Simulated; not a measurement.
# C3H7GeNO2: results and run times by method

C3H7GeNO2 (SMILES C=CO[C](=O)[GeH2][NH2]) has 14 atoms, and is taken here as neutral and with spin multiplicity 1. A run at the r²SCAN-D4/def2-SVP level (151 basis functions) needed 2.6 s, on 2 threads of an Intel Xeon at 2.7 GHz. Every run below took under ten seconds.

Neighbour distances include: Ge–N 1.82 Å, Ge–C 2.01 Å, C–O 1.20 to 1.38 Å, C–C 1.32 Å. Single points, computed with an electronic-structure code. Each run used 2 threads of an Intel Xeon at 2.7 GHz.
- r²SCAN-D4 (def2-SVP, 151 functions; no search from other starts): 2.6 s; energy −2400.02563 hartree
- HF (STO-3G, 55 functions): 0.51 s; energy −2369.43363 hartree

No cost ratio is given, since the runs differ in settings.

The r²SCAN-D4/def2-SVP run was launched with `dft run input.yaml --threads 2 --pin off --max-ram 5220MiB --events-out events.jsonl --progress --plain --runs-dir runs`.

Each time is the wall time of a single run on a shared host, where other jobs can slow it. The times of the program are those of a development build of December 2026. Unless noted, its times include a search for a lower state from other starts. Results belong to these settings; their convergence is not shown here.
